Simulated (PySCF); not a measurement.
# The cost of calculations on C6H13OP

C6H13OP (SMILES CCCP1(=O)CC1C) has 21 atoms, and is taken here as neutral and with spin multiplicity 1. An NMR calculation at the PBE0/pcSseg-1 level (208 basis functions) finished in 33 s in PySCF, on 1 thread of an Arm Neoverse V1. Every run below took under a minute.

Neighbour distances: P–O 1.50 Å, C–P 1.79 to 1.82 Å, C–C 1.51 to 1.56 Å, C–H 1.10 Å. NMR calculations, computed with PySCF 2.14.0 (with in-house routines). Settings: pcSseg-1 (208 functions); density fitting. Each one ran with 1 thread of an Arm Neoverse V1.
- PBE0 (continuum solvent, chloroform): 33 s; mean C shielding 165.6 ppm, mean H shielding 29.89 ppm, HOMO–LUMO gap 7.94 eV
- WP04: 33 s; mean C shielding 151.7 ppm, mean H shielding 30.31 ppm, HOMO–LUMO gap 7.15 eV

No ratio is drawn from the two times, since the runs differ in settings.

Times are wall-clock times, each measured once on a shared host, where other jobs can slow it. The results hold for the settings shown, and need not be converged.
